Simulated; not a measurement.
# C3HSi: results and run times by method

C3HSi (SMILES [C+]#CC=[Si]) has 5 atoms, and is taken here with a charge of +1 and with spin multiplicity 1. A run at the r²SCAN-D4/def2-SVP level (65 basis functions) finished in 1.6 s, on 1 thread of an Arm Neoverse V1.

Neighbour distances: Si–C 1.87 Å, C–C 1.24 to 1.36 Å, C–H 1.10 Å. Single points, computed with an electronic-structure code. Each run used 1 thread of an Arm Neoverse V1.

| Method | Basis | Energy (hartree) | Wall time | Notes |
| --- | --- | --- | --- | --- |
| r²SCAN-D4 | def2-SVP (65 functions) | −403.54436 | 1.6 s | no search from other starts |
| HF | STO-3G (25 functions) | −397.91082 | 0.14 s |  |

No cost ratio is given, since the runs differ in settings.

The r²SCAN-D4/def2-SVP run was launched with `dft run input.yaml --threads 1 --pin off --max-ram 2610MiB --events-out events.jsonl --progress --plain --runs-dir runs`.

Times are wall-clock times, each measured once on a host shared with other jobs, which makes it rough. The program was a development build of December 2026, and later builds may differ in speed. Unless noted, its times include a search for a lower state from other starts. The results hold for the settings shown, and need not be converged.
